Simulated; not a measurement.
# How long does MP2 take for Pd3H4?

Pd3H4 has 7 atoms, and is taken here with a charge of −1 and with spin multiplicity 2. A run at the MP2/def2-TZVPD level (156 basis functions) needed 5.5 s, on 4 threads of an Arm Neoverse V2, building on an earlier run. Every run below took under a minute.

Neighbour distances: Pd–Pd 2.56 to 2.76 Å, Pd–H 1.59 to 1.90 Å. Single points, computed with an electronic-structure code. Settings: def2-TZVPD (156 functions); unrestricted; no search from other starts; core potential; started from an earlier run. Each one ran with 4 threads of an Arm Neoverse V2.
- PBE-D4 (also forces): 4.0 s; energy −386.28294 hartree
- r²SCAN-D4: 8.5 s; energy −386.34367 hartree
- PBE0-D4: 6.5 s; energy −386.15214 hartree
- r²SCAN0-D4: 12 s; energy −386.16533 hartree
- ωB97X-V: 44 s; energy −386.04482 hartree
- MP2 (no frozen orbitals): 5.5 s; energy −384.95684 hartree, correlation energy −1.57755 hartree

No ratio to PBE-D4 is drawn for the higher levels, since the runs differ in settings. ⟨S²⟩ of the unrestricted determinant reaches 1.68, against 0.75 for a pure spin state.

The MP2 run was launched with `dft run in.yaml --threads 4 --pin off --events-out ev --progress --plain --max-ram 3916MiB`.

Times are wall-clock times, each measured once on a shared host, where other jobs can slow it. The times of the program are those of a development build of December 2026. Results belong to these settings; their convergence is not shown here.
